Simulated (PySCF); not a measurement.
# C4H2ClO2 at 3 levels of theory: results, times and hardware

C4H2ClO2 (SMILES [O-]c1cc(Cl)co1) has 9 atoms, and is taken here with a charge of −1 and with spin multiplicity 1. An NMR calculation at the PBE0/pcSseg-1 level (136 basis functions) finished in 18 s in PySCF, on 1 thread of an Intel Xeon at 2.7 GHz. Every run below took under a minute.

Neighbour distances: C–Cl 1.73 Å, C–O 1.24 to 1.40 Å, C–C 1.36 to 1.40 Å, C–H 1.07 Å. NMR calculations with field gradients, computed with PySCF 2.14.0 (with in-house routines). Settings: density fitting. Each one ran with 1 thread of an Intel Xeon at 2.7 GHz.

| Method | Basis | Mean C shielding (ppm) | Mean H shielding (ppm) | HOMO–LUMO gap (eV) | Wall time | Notes |
| --- | --- | --- | --- | --- | --- | --- |
| LDA | def2-SVPD (169 functions) | 75.9 | 26.10 | 3.78 | 12 s | continuum solvent, acetonitrile; also a triplet excitation |
| PW91 | 3-21G (71 functions) | 104.8 | 28.96 | 3.42 | 10 s | also a triplet excitation |
| PBE0 | pcSseg-1 (136 functions) | 66.3 | 26.89 | 5.62 | 18 s |  |

No ratio to LDA/def2-SVPD is drawn for PBE0/pcSseg-1, since the runs differ in settings.

Times are wall-clock times, each measured once on a host shared with other jobs, which makes it rough. Results belong to these settings; their convergence is not shown here.
